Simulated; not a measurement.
# Timings for CH2BLiZn: HF and r²SCAN

CH2BLiZn has 6 atoms, and is taken here as neutral and with spin multiplicity 1. A run at the r²SCAN-D4/def2-SVP level (78 basis functions) finished in 1.6 s, on 2 threads of an Arm Neoverse V1. Every run below took under ten seconds.

Neighbour distances: Zn–B 2.12 Å, B–C 1.43 Å, Li–B 1.94 Å, C–H 1.09 to 1.10 Å. Single points, computed with an electronic-structure code. Hardware for each run: 2 threads of an Arm Neoverse V1.

| Method | Basis | Energy (hartree) | Wall time | Notes |
| --- | --- | --- | --- | --- |
| r²SCAN-D4 | def2-SVP (78 functions) | −1850.58906 | 1.6 s | no search from other starts |
| HF | STO-3G (35 functions) | −1827.40171 | 0.42 s |  |

No ratio is drawn from the two times, since the runs differ in settings.

The r²SCAN-D4/def2-SVP run was launched with `dft run input.yaml --threads 2 --pin off --max-ram 4350MiB --events-out events.jsonl --progress --plain --runs-dir runs`.

Times are wall-clock times, each measured once on a host shared with other jobs, which makes it rough. The times of the program are those of a development build of December 2026. Unless noted, its times include a search for a lower state from other starts. The results hold for the settings shown, and need not be converged.
